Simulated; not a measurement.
Timings for Cu2O: PBEsol and r²SCAN

The system is a crystal of composition Cu2O. A relaxation of cell and atoms at the r²SCAN+rVV10 level (9 atoms, 6×6×6 k mesh) took 4.9 min, on 2 threads of an AMD EPYC 7R13 (Zen 3).

Starting cell: 9 atoms, space group P-3m1, edges of 4.194, 5.624 and 5.624 Å, angles of 60°, 90° and 90°, 12.76 Å³ per atom. Relaxation of cell and atoms, run with an electronic-structure code. Further output: fields on a grid. Settings: plane waves to 500 eV with PAW; a 6×6×6 k mesh; no spin polarisation. r²SCAN+rVV10 took 4.9 min on 2 threads of an AMD EPYC 7R13 (Zen 3). Result: relaxed volume 12.70 Å³/atom, gap 0.12 eV.

Starting cell: 18 atoms, space group P1, edges of 8.470, 5.618 and 5.652 Å, angles of 60.4°, 89° and 89.8°, 13.00 Å³ per atom. Relaxation of cell and atoms, computed with an electronic-structure code. Settings: plane waves to 420 eV with PAW; a 2×4×4 k mesh; no spin polarisation. PBEsol took 2.1 min on one NVIDIA H100 GPU and 2 threads of an AMD EPYC 7R13 (Zen 3). Result: relaxed volume 12.77 Å³/atom, no gap.

The r²SCAN+rVV10 run was launched with:
    dft run input.yaml --threads 2 --pin off --max-ram 20275MiB --backend cpu --events-out ev --progress --plain --runs-dir out

Each time is the wall time of a single run on a host shared with other jobs, which makes it rough. Other jobs may have used the GPU too. The times of the program are those of a development build of December 2026. Gaps are read on the k mesh, which can miss the band edges. The results hold for the settings shown, and need not be converged.
